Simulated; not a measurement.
# The cost of calculations on CH6O3SZr

CH6O3SZr has 12 atoms, and is taken here as neutral and with spin multiplicity 1. A run at the r²SCAN-D4/def2-SVP level (135 basis functions) took 4.2 s, on 2 threads of an Arm Neoverse V1.

Neighbour distances include: Zr–S 2.47 Å, Zr–O 1.87 to 2.29 Å, Zr–C 2.18 Å, C–S 1.88 Å. Single points, run with an electronic-structure code. Hardware for each run: 2 threads of an Arm Neoverse V1.
- r²SCAN-D4 (def2-SVP, 135 functions; no search from other starts; core potential): 4.2 s; energy −712.34330 hartree, HOMO–LUMO gap 3.85 eV
- HF (STO-3G, 62 functions): 0.70 s; energy −4159.04167 hartree

No cost ratio is given, since the runs differ in settings.

The r²SCAN-D4/def2-SVP run was launched with `dft run input.yaml --threads 2 --pin off --max-ram 6090MiB --events-out events.jsonl --progress --plain --runs-dir runs`.

Each time is the wall time of a single run on a host shared with other jobs, which makes it rough. The times of the program are those of a development build of December 2026. Unless noted, its times include a search for a lower state from other starts. Results belong to these settings; their convergence is not shown here.
